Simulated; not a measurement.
# The cost of calculations on MgZn3S4

The system is a periodic cell of composition MgZn3S4. A run at the HSE06 level (64 atoms, 1×1×1 shifted k mesh) finished in 43 s, on one NVIDIA H100 GPU and 4 threads of an AMD EPYC 7R13 (Zen 3). Every run below took under a minute.

Cell: 64 atoms, space group P1, edges of 10.859 Å, angles of 90°, 20.01 Å³ per atom. Single point with forces, populations and analysis of states, computed with an electronic-structure code. Settings: plane waves to 420 eV with PAW; a 1×1×1 shifted k mesh; no spin polarisation; symmetry off. HSE06 took 43 s on one NVIDIA H100 GPU and 4 threads of an AMD EPYC 7R13 (Zen 3). Result: gap 4.54 eV, largest force 0.246 eV/Å.

Starting cell: 64 atoms, space group P1, edges of 10.860 Å, angles of 90°, 20.01 Å³ per atom. Relaxation of the atoms and part of the cell, computed with an electronic-structure code. Further output: populations. Settings: plane waves to 420 eV with PAW; a 1×1×1 shifted k mesh; no spin polarisation; symmetry off. PBEsol took 14 s on one NVIDIA H100 GPU and 4 threads of an AMD EPYC 7R13 (Zen 3). Result: relaxed volume 20.01 Å³/atom, gap 3.19 eV.

The HSE06 run was launched with `dft run in.yaml --threads 4 --pin off --max-ram 38950MiB --runs-dir r --events-out ev --progress --plain --backend cuda --devices 0, --max-vram 37GiB`.

Each time is the wall time of a single run on a shared host, where other jobs can slow it. Other jobs may have used the GPU too. The program was a development build of December 2026, and later builds may differ in speed. Gaps are read on the k mesh, which can miss the band edges. Results belong to these settings; their convergence is not shown here.
